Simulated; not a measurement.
# What HF and r²SCAN cost for CHAlO

CHAlO (SMILES [CH]1[O][Al+]1) has 4 atoms, and is taken here with a charge of +1 and with spin multiplicity 2. A run at the r²SCAN-D4/def2-SVP level (51 basis functions) finished in 1.3 s, on 2 threads of an Arm Neoverse V1.

Neighbour distances: Al–O 2.00 Å, Al–C 2.03 Å, C–O 1.22 Å, C–H 1.10 Å. Single points, run with an electronic-structure code. Settings: unrestricted. Hardware for each run: 2 threads of an Arm Neoverse V1.
- r²SCAN-D4 (def2-SVP, 51 functions; no search from other starts): 1.3 s; energy −355.74740 hartree
- HF (STO-3G, 20 functions): 0.14 s; energy −350.60300 hartree

No ratio is drawn from the two times, since the runs differ in settings. ⟨S²⟩ of the unrestricted determinant reaches 1.08, against 0.75 for a pure spin state.

The r²SCAN-D4/def2-SVP run was launched with `dft run input.yaml --threads 2 --pin off --max-ram 4350MiB --events-out events.jsonl --progress --plain --runs-dir runs`.

Each time is the wall time of a single run on a host shared with other jobs, which makes it rough. The times of the program are those of a development build of December 2026. Unless noted, its times include a search for a lower state from other starts. The results hold for the settings shown, and need not be converged.
